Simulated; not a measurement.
# How long does HSE06 take for NaZn31S32?

The system is a supercell of composition NaZn31S32 with a charge of −1 per cell. A run at the HSE06 level (64 atoms, 1×1×1 shifted k mesh) took 21 s, on one NVIDIA GB200 GPU and 8 threads of an Arm Neoverse V2.

Cell: 64 atoms, edges of 10.713 Å, angles of 90°, 19.21 Å³ per atom. Single point with forces, populations and analysis of states, computed with an electronic-structure code. Settings: plane waves to 420 eV with PAW; a 1×1×1 shifted k mesh; no spin polarisation; symmetry off. HSE06 took 21 s on one NVIDIA GB200 GPU and 8 threads of an Arm Neoverse V2. Result: gap 4.40 eV, largest force 0.139 eV/Å.

Starting cell: 64 atoms, edges of 10.713 Å, angles of 90°, 19.21 Å³ per atom. Its atoms' positions may differ from those above. Relaxation of the atoms, run with an electronic-structure code. Further output: populations. Settings: plane waves to 420 eV with PAW; a 1×1×1 shifted k mesh; no spin polarisation; symmetry off. PBEsol took 4.7 s on one NVIDIA GB200 GPU and 8 threads of an Arm Neoverse V2. Result: gap 3.03 eV.

The HSE06 run was launched with `dft run in.yaml --threads 8 --pin off --max-ram 118750MiB --runs-dir r --events-out ev --progress --plain --backend cuda --devices 0, --max-vram 170GiB`.

Times are wall-clock times, each measured once on a host shared with other jobs, which makes it rough. Other jobs may have used the GPU too. The times of the program are those of a development build of December 2026. Gaps lie between the cell's highest filled and lowest empty level on the k mesh. The results hold for the settings shown, and need not be converged.
